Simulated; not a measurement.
# The cost of calculations on NbB6

NbB6 has 7 atoms, and is taken here with a charge of +1 and with spin multiplicity 3, which need not be its ground state. A run at the PBE0-D4/def2-TZVP level (226 basis functions) needed 18 s, on 4 threads of an Arm Neoverse V1.

Neighbour distances: Nb–B 1.99 to 2.13 Å, B–B 1.53 to 1.81 Å. Single points, computed with an electronic-structure code. Settings: def2-TZVP (226 functions); unrestricted; no search from other starts; core potential. Each run used 4 threads of an Arm Neoverse V1.

| Method | Energy (hartree) | Wall time | Notes |
| --- | --- | --- | --- |
| PBE-D4 | −205.39857 | 5.5 s | started from an earlier run |
| r²SCAN-D4 | −205.53271 | 24 s | started from an earlier run |
| PBE0-D4 | −205.37229 | 18 s |  |

No ratio to PBE-D4 is drawn for r²SCAN-D4 or PBE0-D4, because of different settings or a start from an earlier run. ⟨S²⟩ of the unrestricted determinant reaches 2.16, against 2.00 for a pure spin state.

The PBE0-D4 run was launched with `dft run in.yaml --threads 4 --pin off --events-out ev --progress --plain --max-ram 4787MiB`.

Times are wall-clock times, each measured once on a shared host, where other jobs can slow it. The program was a development build of December 2026, and later builds may differ in speed. Results belong to these settings; their convergence is not shown here.
